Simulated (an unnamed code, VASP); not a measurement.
# How long does HSE06 take for Sr32HO31?

The system is a supercell of composition Sr32HO31 with a charge of −1 per cell. A run at the HSE06 level (64 atoms, 1×1×1 shifted k mesh) needed 69 s in the unnamed code, on one NVIDIA GB200 GPU and 8 threads of an Arm Neoverse V2.

Cell: 64 atoms, edges of 10.245 Å, angles of 90°, 16.80 Å³ per atom. Single point with forces, populations and analysis of states, run with the unnamed code. Settings: plane waves to 420 eV with PAW; a 1×1×1 shifted k mesh; spin-polarised; symmetry off. HSE06 took 69 s on one NVIDIA GB200 GPU and 8 threads of an Arm Neoverse V2. Result: gap 0.25 eV, largest force 0.049 eV/Å, net moment 2.00 μB.

At one k point in this cell, the results of HSE06 may be off.

Cell: 64 atoms, edges of 10.245 Å, angles of 90°, 16.80 Å³ per atom. Its atoms' positions may differ from those above. Single point with forces, stress and fields on a grid, computed with VASP 6.6.1. Settings: plane waves to 520 eV with PAW (H, O, Sr_sv); a 1×1×1 shifted k mesh; no spin polarisation; symmetry off; PBEsol. Result: largest force 0.118 eV/Å.

A busy host probably lengthened the run of PBEsol.

The HSE06 run was launched with `dft run in.yaml --threads 8 --pin off --max-ram 118750MiB --runs-dir r --events-out ev --progress --plain --backend cuda --devices 0, --max-vram 170GiB`.

Each time is the wall time of a single run on a shared host, where other jobs can slow it. Other jobs may have used the GPU too. The times of the unnamed code are those of a development build of December 2026. With spin, its times can include a search for a lower state. Gaps lie between the cell's highest filled and lowest empty level on the k mesh. Results belong to these settings; their convergence is not shown here.
